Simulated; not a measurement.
Timings for C5H5Cl3Zr: PBE, PBE0 and more

C5H5Cl3Zr has 14 atoms, and is taken here with a charge of +1 and with spin multiplicity 2. A run at the PBE0-D4/def2-TZVP level (336 basis functions) finished in 3.1 min, on 4 threads of an Arm Neoverse V2. Every run below took under five minutes.

Neighbour distances: Zr–Cl 2.37 Å, Zr–C 2.50 to 2.51 Å, C–C 1.42 Å, C–H 1.09 Å. Single points, computed with an electronic-structure code. Settings: def2-TZVP (336 functions); unrestricted; no search from other starts; core potential. Each one ran with 4 threads of an Arm Neoverse V2.

Method   Energy (hartree)  Wall time  Notes
BLYP-D4  −1621.15475       32 s       started from an earlier run
PBE-D4   −1620.46317       31 s       started from an earlier run
PBE0-D4  −1620.55603       3.1 min

No ratio to PBE-D4 is drawn for PBE0-D4, since the runs differ in settings.

The PBE0-D4 run was launched with:
    dft run in.yaml --threads 4 --pin off --events-out ev --progress --plain --max-ram 4787MiB

Times are wall-clock times, each measured once on a shared host, where other jobs can slow it. The times of the program are those of a development build of December 2026. Results belong to these settings; their convergence is not shown here.
